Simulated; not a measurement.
Timings for C2H4BFO2: LDA, CCSD(T) and more

C2H4BFO2 (SMILES BOC(F)C=O) has 10 atoms, and is taken here as neutral and with spin multiplicity 1. A run at the CCSD(T)/def2-TZVPP level (242 basis functions) needed 2.5 min, on 4 threads of an Arm Neoverse V2. Every run below took under five minutes.

Neighbour distances include: C–F 1.36 Å, C–O 1.19 to 1.37 Å, B–O 1.36 Å, C–C 1.53 Å. Single points, computed with an electronic-structure code. Each run used 4 threads of an Arm Neoverse V2.

Method     Basis                         Energy (hartree)  Correlation energy (hartree)  HOMO–LUMO gap (eV)  Dipole (D)  Wall time  Notes
LDA        def2-TZVPP (242 functions)    −351.20095        –                             3.58                –           1.0 s
BLYP-D4    def2-TZVPP (242 functions)    −353.85280        –                             3.78                –           1.7 s
B97M-V     def2-TZVPP (242 functions)    −353.83794        –                             4.53                –           7.5 s
r²SCAN-D4  def2-TZVPP (242 functions)    −353.73153        –                             4.25                2.00        3.6 s      also forces
BHLYP-D4   def2-TZVPP (242 functions)    −353.74827        –                             9.35                –           2.2 s
HSE06-D4   def2-TZVPP (242 functions)    −353.51041        –                             5.70                –           2.3 s
PBE0-D4    def2-TZVPP (242 functions)    −353.52754        –                             6.50                –           2.1 s
B2PLYP     def2-TZVPP (242 functions)    −353.66841        –                             –                   –           4.3 s      6 frozen orbitals
MP2        ANO-RCC-VTZP (236 functions)  −353.52982        −1.21750                      –                   –           6.5 s      no frozen orbitals
RPA@PBE    def2-TZVPP (242 functions)    −353.76598        −1.76411                      –                   –           4.3 s      6 frozen orbitals
CCSD(T)    def2-TZVPP (242 functions)    −353.26769        −1.19330                      –                   –           2.5 min    6 frozen orbitals

With matching settings and hardware, B2PLYP/def2-TZVPP took about 4.3 times as long as LDA/def2-TZVPP, RPA@PBE/def2-TZVPP about 4.3 times and CCSD(T)/def2-TZVPP about 150 times. No ratio to LDA/def2-TZVPP is drawn for r²SCAN-D4/def2-TZVPP or MP2/ANO-RCC-VTZP, since the runs differ in settings.

The CCSD(T)/def2-TZVPP run was launched with:
    dft run in.yaml --threads 4 --pin off --events-out ev --progress --plain --max-ram 10444MiB

Each time is the wall time of a single run on a host shared with other jobs, which makes it rough. The times of the program are those of a development build of December 2026. Unless noted, its times include a search for a lower state from other starts. Results belong to these settings; their convergence is not shown here.
